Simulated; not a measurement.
CH3BCl2Ga: results and run times by method

CH3BCl2Ga has 8 atoms, and is taken here with a charge of +1 and with spin multiplicity 1. A run at the r²SCAN-D4/def2-SVP level (111 basis functions) finished in 2.6 s, on 2 threads of an Intel Xeon Platinum 8488C (Sapphire Rapids). Every run below took under ten seconds.

Neighbour distances: C–Cl 1.78 Å, B–Cl 1.55 Å, Cl–H 1.29 Å, C–H 1.10 Å. No bond of normal length joins CH3Cl, BCl and Ga, which come within 2.63 Å. Single points, computed with an electronic-structure code. Hardware for each run: 2 threads of an Intel Xeon Platinum 8488C (Sapphire Rapids).

Method     Basis                     Energy (hartree)  HOMO–LUMO gap (eV)  Wall time  Notes
r²SCAN-D4  def2-SVP (111 functions)  −2908.85878       2.10                2.6 s      no search from other starts
HF         STO-3G (49 functions)     −2872.96059       –                   2.6 s

No cost ratio is given, since the runs differ in settings.

The r²SCAN-D4/def2-SVP run was launched with:
    dft run input.yaml --threads 2 --pin off --max-ram 4350MiB --events-out events.jsonl --progress --plain --runs-dir runs

Each time is the wall time of a single run on a host shared with other jobs, which makes it rough. The program was a development build of December 2026, and later builds may differ in speed. Unless noted, its times include a search for a lower state from other starts. The results hold for the settings shown, and need not be converged.
